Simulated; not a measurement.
# C5H7NS at 3 levels of theory: results, times and hardware

C5H7NS (SMILES Cc1c[nH]cc1S) has 14 atoms, and is taken here as neutral and with spin multiplicity 1. A run at the CCSD(T)/def2-SVP level (137 basis functions) needed 60 s, on 2 threads of an Intel Xeon at 2.5 GHz (Skylake/Cascade Lake). Every run below took under five minutes.

Neighbour distances include: C–S 1.77 Å, C–N 1.37 Å, C–C 1.39 to 1.49 Å, S–H 1.35 Å. Single points, run with an electronic-structure code. Each run used 2 threads of an Intel Xeon at 2.5 GHz (Skylake/Cascade Lake).
- MP2 (def2-TZVPP, 326 functions; 11 frozen orbitals): 37 s; energy −646.67441 hartree, correlation energy −1.19706 hartree
- CCSD(T) (def2-SVP, 137 functions; 11 frozen orbitals): 60 s; energy −646.12972 hartree, correlation energy −1.06189 hartree

No cost ratio is given, since the runs differ in settings.

Another geometry was used too. Neighbour distances include: C–S 1.76 Å, C–N 1.36 Å, C–C 1.37 to 1.49 Å, S–H 1.33 Å. Single point, run with an electronic-structure code. Settings: def2-SVP (137 functions); no search from other starts. r²SCAN-D4 took 5.7 s on 2 threads of an Intel Xeon at 2.5 GHz (Skylake/Cascade Lake). Result: energy −647.20188 hartree, HOMO–LUMO gap 5.10 eV.

The CCSD(T)/def2-SVP run was launched with `dft run input.yaml --threads 2 --pin off --max-ram 5220MiB --events-out events.jsonl --progress --plain --runs-dir runs`.

Times are wall-clock times, each measured once on a host shared with other jobs, which makes it rough. The times of the program are those of a development build of December 2026. Unless noted, its times include a search for a lower state from other starts. Results belong to these settings; their convergence is not shown here.
